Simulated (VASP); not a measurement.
# What PBE and HSE06 cost for MgBe2W2

The system is a crystal of composition MgBe2W2. A run at the HSE06 level (5 atoms, 4×4×2 k mesh) finished in 19 min in VASP, with 1 MPI rank on an AMD EPYC (Zen 5).

Cell: 5 atoms, space group P-3m1, edges of 3.254, 3.254 and 5.602 Å, angles of 90°, 90° and 60°, 10.27 Å³ per atom. Single points with forces and stress, run with VASP 6.6.1. Settings: no spin polarisation. Each run used 1 MPI rank on an AMD EPYC (Zen 5).
- PBE (plane waves to 600 eV with PAW (Be, Mg, W_sv); 9×9×5 mesh): 1.8 min; no gap, pressure 106.4 GPa, largest force 4.506 eV/Å
- HSE06 (plane waves to 520 eV with PAW (Be, Mg, W_sv); 4×4×2 mesh; also fields on a grid): 19 min; no gap, pressure 98.8 GPa, largest force 4.368 eV/Å

No ratio is drawn from the two times, since the runs differ in settings. The forces show that the atoms are well away from equilibrium. The time of HSE06 includes a first step with PBE, which took 9.3 s.

Each step of the HSE06 run was launched with `mpirun -np 1 vasp_std > vasp.out`.

Times are wall-clock times, each measured once on a host shared with other jobs, which makes it rough. The 4×4×2 mesh is coarse, and a denser one would cost more. The results hold for the settings shown, and need not be converged.
